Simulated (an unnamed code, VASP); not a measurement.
# Timings for Ti2AgSb3: r²SCAN

The system is a crystal of composition Ti2AgSb3. A relaxation of cell and atoms at the r²SCAN+rVV10 level (6 atoms, 4×4×6 k mesh) took 2.4 h in VASP, with 1 MPI rank on an Intel Xeon.

Starting cell: 6 atoms, space group Cmmm, edges of 7.087, 7.087 and 4.052 Å, angles of 90°, 90° and 134.2°, 24.32 Å³ per atom. Relaxation of cell and atoms, computed with VASP 6.6.1. Settings: plane waves to 550 eV with PAW (Ag, Sb, Ti_sv); a 4×4×6 k mesh; no spin polarisation. r²SCAN+rVV10 took 2.4 h with 1 MPI rank on an Intel Xeon. Result: relaxed volume 25.14 Å³/atom, no gap.

The time of r²SCAN+rVV10 includes a first relaxation with PBE, which took 33 min.

Starting cell: 6 atoms, space group Cmmm, edges of 6.699, 6.699 and 4.508 Å, angles of 90°, 90° and 129.4°, 26.05 Å³ per atom. Relaxation of cell and atoms, computed with the unnamed code. Further output: fields on a grid. Settings: plane waves to 420 eV with PAW; a 4×4×6 k mesh; no spin polarisation; PBEsol. Result: relaxed volume 24.32 Å³/atom, no gap.

Each step of the r²SCAN+rVV10 run was launched with `mpirun -np 1 vasp_std > vasp.out`.

Each time is the wall time of a single run on a host shared with other jobs, which makes it rough. The unnamed code was a development build of December 2026. The results hold for the settings shown, and need not be converged.
